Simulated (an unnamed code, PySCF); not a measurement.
# The cost of calculations on C4H7FN2Si

C4H7FN2Si (SMILES C[SiH2]n1cncc1F) has 15 atoms, and is taken here as neutral and with spin multiplicity 1.

Neighbour distances include: Si–N 1.77 Å, Si–C 1.89 Å, C–F 1.34 Å, C–N 1.30 to 1.37 Å. Single points, run with the unnamed code. Each run used 4 threads of an Arm Neoverse V2.
- r²SCAN-D4 (def2-SVP, 151 functions; no search from other starts): 1.7 s; energy −654.90710 hartree
- HF (STO-3G, 51 functions): 0.18 s; energy −644.85058 hartree

No cost ratio is given, since the runs differ in settings.

Neighbour distances include: Si–N 1.77 Å, Si–C 1.89 Å, C–F 1.34 Å, C–N 1.30 to 1.37 Å. TDDFT calculation with polarisability, computed with PySCF 2.14.0 (with in-house routines). Settings: def2-SVPD (223 functions); density fitting; PBE0 (6 singlets and 2 triplets). Result: lowest singlet excitation 5.94 eV, HOMO–LUMO gap 6.81 eV.

The r²SCAN-D4/def2-SVP run was launched with `dft run input.yaml --threads 4 --pin off --max-ram 7830MiB --events-out events.jsonl --progress --plain --runs-dir runs`.

Times are wall-clock times, each measured once on a shared host, where other jobs can slow it. The times of the unnamed code are those of a development build of December 2026. Unless noted, its times include a search for a lower state from other starts. Results belong to these settings; their convergence is not shown here.
